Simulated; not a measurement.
# How long does r²SCAN take for CH7BGaN?

CH7BGaN (SMILES C[BH2-][Ga+][NH2]) has 11 atoms, and is taken here as neutral and with spin multiplicity 1. A run at the r²SCAN-D4/def2-SVP level (109 basis functions) finished in 0.90 s, on 2 threads of an Intel Xeon 6975P-C (Granite Rapids).

Neighbour distances include: Ga–N 1.88 Å, Ga–B 2.38 Å, B–C 1.60 Å, N–H 1.02 Å. Single points, run with an electronic-structure code. Hardware for each run: 2 threads of an Intel Xeon 6975P-C (Granite Rapids).
- r²SCAN-D4 (def2-SVP, 109 functions; no search from other starts): 0.90 s; energy −2046.34175 hartree, HOMO–LUMO gap 4.32 eV
- HF (STO-3G, 40 functions): 0.28 s; energy −2020.42464 hartree

No ratio is drawn from the two times, since the runs differ in settings.

The r²SCAN-D4/def2-SVP run was launched with `dft run input.yaml --threads 2 --pin off --max-ram 4350MiB --events-out events.jsonl --progress --plain --runs-dir runs`.

Times are wall-clock times, each measured once on a shared host, where other jobs can slow it. The times of the program are those of a development build of December 2026. Unless noted, its times include a search for a lower state from other starts. Results belong to these settings; their convergence is not shown here.
